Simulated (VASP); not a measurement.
# The cost of calculations on NbP

The system is a crystal of composition NbP. A run at the r²SCAN level (4 atoms, 2×2×3 k mesh) needed 95 s in VASP, with 1 MPI rank on an Intel Xeon Platinum 8259CL (Cascade Lake). Every run below took under ten minutes.

Cell: 4 atoms, space group I4_1/amd, edges of 6.157 Å, angles of 148.7°, 148.7° and 44.9°, 15.73 Å³ per atom. Single points with forces and stress, run with VASP 6.6.1. Settings: plane waves to 520 eV with PAW (Nb_sv, P); no spin polarisation.
- PBE (11×11×11 mesh; also fields on a grid): 7.4 min with 1 MPI rank on an Intel Xeon Platinum 8559C (Emerald Rapids); no gap, pressure 18.6 GPa
- PBEsol (6×6×6 mesh): 97 s with 1 MPI rank on an Intel Xeon Platinum 8259CL (Cascade Lake); no gap, pressure 13.4 GPa
- r²SCAN (2×2×3 mesh; also fields on a grid): 95 s with 1 MPI rank on an Intel Xeon Platinum 8259CL (Cascade Lake); no gap, pressure 17.8 GPa

No ratio to PBE is drawn for r²SCAN, since the runs differ in hardware and settings. The time of r²SCAN includes a first step with PBE, which took 23 s.

Each step of the r²SCAN run was launched with `mpirun -np 1 vasp_std > vasp.out`.

Times are wall-clock times, each measured once on a shared host, where other jobs can slow it. The 2×2×3 mesh is coarse, and a denser one would cost more. Results belong to these settings; their convergence is not shown here.
